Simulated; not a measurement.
# Timings for C2H8Al2Cl4N2: PBE, MP2 and more

C2H8Al2Cl4N2 has 18 atoms, and is taken here as neutral and with spin multiplicity 1. A run at the MP2/def2-SVP level (204 basis functions) took 4.2 s, on 4 threads of an Arm Neoverse V2, building on an earlier run. Every run below took under a minute.

Neighbour distances include: Al–Cl 2.12 to 2.13 Å, Al–Al 2.78 Å, Al–N 1.96 Å, C–N 1.49 Å. Single points, run with an electronic-structure code. Settings: no search from other starts; started from an earlier run. Each one ran with 4 threads of an Arm Neoverse V2.

| Method | Basis | Energy (hartree) | Correlation energy (hartree) | HOMO–LUMO gap (eV) | Dipole (D) | Wall time | Notes |
| --- | --- | --- | --- | --- | --- | --- | --- |
| BLYP-D4 | def2-TZVP (394 functions) | −2516.74046 | – | 6.18 | – | 8.0 s |  |
| PBE-D4 | def2-TZVP (394 functions) | −2515.53829 | – | 6.23 | – | 7.5 s |  |
| r²SCAN-D4 | def2-TZVP (394 functions) | −2516.52699 | – | 7.05 | 0.13 | 18 s | also forces |
| PBE0-D4 | def2-TZVP (394 functions) | −2515.75853 | – | 8.47 | – | 18 s |  |
| r²SCAN0-D4 | def2-TZVP (394 functions) | −2516.48821 | – | 8.97 | – | 24 s |  |
| MP2 | def2-SVP (204 functions) | −2512.01759 | −1.27911 | – | – | 4.2 s | 34 frozen orbitals |

No ratio to PBE-D4/def2-TZVP is drawn for the higher levels, because of different settings or a start from an earlier run.

The MP2/def2-SVP run was launched with `dft run in.yaml --threads 4 --pin off --events-out ev --progress --plain --max-ram 6963MiB`.

Times are wall-clock times, each measured once on a shared host, where other jobs can slow it. The program was a development build of December 2026, and later builds may differ in speed. Results belong to these settings; their convergence is not shown here.
